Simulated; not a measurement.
# What PBE and LC-ωPBE cost for KAmO2F2

The system is a crystal of composition KAmO2F2. A run at the LC-ωPBE level (6 atoms, 4×4×4 k mesh) took 98 s, on 8 threads of an Intel Xeon 6975P-C (Granite Rapids), building on an earlier run. Every run below took under five minutes.

Cell: 6 atoms, space group C2/m, edges of 6.650, 6.633 and 6.650 Å, angles of 37.2°, 38.1° and 37.2°, 16.25 Å³ per atom. Single points with forces, stress and populations, run with an electronic-structure code. Settings: plane waves to 420 eV with PAW; a 4×4×4 k mesh; spin-polarised. Each run used 8 threads of an Intel Xeon 6975P-C (Granite Rapids).
- PBE (also fields on a grid): 2.5 s; no gap, pressure 1.7 GPa, largest force 0.111 eV/Å, net moment 4.00 μB
- LC-ωPBE (started from an earlier run; also DOS and fields on a grid): 98 s; gap 8.78 eV, pressure −4.1 GPa, largest force 2.206 eV/Å, net moment 4.00 μB
- revPBE0 (started from an earlier run; also DOS): 36 s; gap 3.67 eV, pressure −0.4 GPa, largest force 1.361 eV/Å, net moment 4.00 μB

No ratio to PBE is drawn for LC-ωPBE or revPBE0, since the runs differ in settings.

The LC-ωPBE run was launched with `dft run input.yaml --threads 8 --pin off --max-ram 12288MiB --backend cpu --events-out ev --progress --plain --runs-dir out`.

Times are wall-clock times, each measured once on a host shared with other jobs, which makes it rough. The program was a development build of December 2026, and later builds may differ in speed. With spin, its times can include a search for a lower state. Gaps are read on the k mesh, which can miss the band edges. Some runs may not have reached the lowest state. The results hold for the settings shown, and need not be converged.
